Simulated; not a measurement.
# CH5AlOSi at 2 levels of theory: results, times and hardware

CH5AlOSi has 9 atoms, and is taken here as neutral and with spin multiplicity 1. A run at the r²SCAN-D4/def2-SVP level (89 basis functions) needed 1.7 s, on 2 threads of an Arm Neoverse V1. Every run below took under ten seconds.

Neighbour distances: Si–O 1.65 Å, Al–O 1.67 Å, Si–C 1.93 Å, C–H 1.09 Å. No bond of normal length joins CH3AlOSi, H and H, which come within 0.93 Å. Single points, computed with an electronic-structure code. Each one ran with 2 threads of an Arm Neoverse V1.

| Method | Basis | Energy (hartree) | Wall time | Notes |
| --- | --- | --- | --- | --- |
| r²SCAN-D4 | def2-SVP (89 functions) | −647.85443 | 1.7 s | no search from other starts |
| HF | STO-3G (33 functions) | −638.68529 | 0.12 s |  |

No cost ratio is given, since the runs differ in settings.

The r²SCAN-D4/def2-SVP run was launched with `dft run input.yaml --threads 2 --pin off --max-ram 4350MiB --events-out events.jsonl --progress --plain --runs-dir runs`.

Each time is the wall time of a single run on a shared host, where other jobs can slow it. The program was a development build of December 2026, and later builds may differ in speed. Unless noted, its times include a search for a lower state from other starts. The results hold for the settings shown, and need not be converged.
